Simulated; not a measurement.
# CH2AlGeO at 3 levels of theory: results, times and hardware

CH2AlGeO (SMILES [OH][Al]1[CH]=[Ge]1) has 6 atoms, and is taken here as neutral and with spin multiplicity 2. A run at the CCSD(T)/def2-SVP level (88 basis functions) needed 14 s, on 2 threads of an Intel Xeon 6975P-C (Granite Rapids). Every run below took under a minute.

Neighbour distances include: Al–Ge 2.45 Å, Ge–C 1.85 Å, Al–O 1.69 Å, Al–C 1.88 Å. Single points, computed with an electronic-structure code. Settings: unrestricted. Each run used 2 threads of an Intel Xeon 6975P-C (Granite Rapids).
- MP2 (def2-TZVPP, 180 functions; 16 frozen orbitals): 16 s; energy −2431.91165 hartree, correlation energy −0.69078 hartree
- CCSD(T) (def2-SVP, 88 functions; 16 frozen orbitals): 14 s; energy −2431.34472 hartree, correlation energy −0.61826 hartree

No cost ratio is given, since the runs differ in settings.

Another geometry was used too. Neighbour distances include: Al–Ge 2.47 Å, Ge–C 1.86 Å, Al–O 1.65 Å, Al–C 1.98 Å. Single point, computed with an electronic-structure code. Settings: def2-SVP (88 functions); unrestricted; no search from other starts. r²SCAN-D4 took 1.7 s on 2 threads of an Intel Xeon 6975P-C (Granite Rapids). Result: energy −2433.42814 hartree.

The CCSD(T)/def2-SVP run was launched with `dft run input.yaml --threads 2 --pin off --max-ram 4350MiB --events-out events.jsonl --progress --plain --runs-dir runs`.

Each time is the wall time of a single run on a shared host, where other jobs can slow it. The program was a development build of December 2026, and later builds may differ in speed. Unless noted, its times include a search for a lower state from other starts. The results hold for the settings shown, and need not be converged.
